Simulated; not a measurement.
What HF and r²SCAN cost for ZnGeSi2H2

ZnGeSi2H2 has 6 atoms, and is taken here as neutral and with spin multiplicity 1. A run at the r²SCAN-D4/def2-SVP level (109 basis functions) finished in 2.6 s, on 2 threads of an Arm Neoverse V2. Every run below took under ten seconds.

Neighbour distances: Ge–Si 2.24 to 2.32 Å, Zn–Si 2.43 Å, Si–H 1.48 Å. Single points, computed with an electronic-structure code. Hardware for each run: 2 threads of an Arm Neoverse V2.

Method     Basis                     Energy (hartree)  HOMO–LUMO gap (eV)  Wall time  Notes
r²SCAN-D4  def2-SVP (109 functions)  −4435.72016       0.93                2.6 s      no search from other starts
HF         STO-3G (56 functions)     −4381.19257       –                   3.3 s

No ratio is drawn from the two times, since the runs differ in settings.

The r²SCAN-D4/def2-SVP run was launched with:
    dft run input.yaml --threads 2 --pin off --max-ram 4350MiB --events-out events.jsonl --progress --plain --runs-dir runs

Times are wall-clock times, each measured once on a host shared with other jobs, which makes it rough. The times of the program are those of a development build of December 2026. Unless noted, its times include a search for a lower state from other starts. Results belong to these settings; their convergence is not shown here.
